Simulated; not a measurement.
# Ga3AsP2: results and run times by method

The system is a crystal of composition Ga3AsP2. A run at the HSE06 level (6 atoms, 6×6×6 k mesh) took 3.4 min, on 4 threads of an AMD EPYC 9R45 (Zen 5). Every run below took under five minutes.

Cell: 6 atoms, space group I-4m2, edges of 8.732 Å, angles of 154.2°, 154.2° and 36.9°, 21.05 Å³ per atom. Single points with forces and stress, computed with an electronic-structure code. Settings: no spin polarisation.
- PBE (plane waves to 420 eV with PAW; 6×6×6 mesh; also fields on a grid): 11 s on 4 threads of an Arm Neoverse N1; gap 1.31 eV, pressure 2.6 GPa, largest force 0.056 eV/Å
- r²SCAN (plane waves to 500 eV with PAW; 10×10×10 mesh; also bands on a path and fields on a grid): 12 s on 4 threads of an AMD EPYC 9R45 (Zen 5); gap 1.74 eV, pressure 0.0 GPa, largest force 0.001 eV/Å
- HSE06 (plane waves to 420 eV with PAW; 6×6×6 mesh; also bands on a path): 3.4 min on 4 threads of an AMD EPYC 9R45 (Zen 5); gap 2.13 eV, pressure 0.6 GPa, largest force 0.006 eV/Å
- PBE0 (plane waves to 420 eV with PAW; 6×6×6 mesh; also bands on a path): 3.5 min on 4 threads of an AMD EPYC 9R45 (Zen 5); gap 2.78 eV, pressure 0.4 GPa, largest force 0.005 eV/Å

No ratio to PBE is drawn for r²SCAN, HSE06 or PBE0, since the runs differ in hardware and settings. From PBE to HSE06 the gap goes from 1.31 to 2.13 eV.

Starting cell: 6 atoms, space group I-4m2, edges of 8.830 Å, angles of 154.2°, 154.2° and 36.9°, 21.77 Å³ per atom. Relaxation of cell and atoms, computed with an electronic-structure code. Settings: plane waves to 500 eV with PAW; an 8×8×8 k mesh; no spin polarisation. r²SCAN took 22 s on 4 threads of an AMD EPYC 9R45 (Zen 5). Result: relaxed volume 21.05 Å³/atom, gap 1.74 eV.

The HSE06 run was launched with `dft run input.yaml --threads 4 --pin off --max-ram 6451MiB --backend cpu --events-out ev --progress --plain --runs-dir out`.

Each time is the wall time of a single run on a shared host, where other jobs can slow it. The times of the program are those of a development build of December 2026. Gaps are read on the k mesh, which can miss the band edges. Results belong to these settings; their convergence is not shown here.
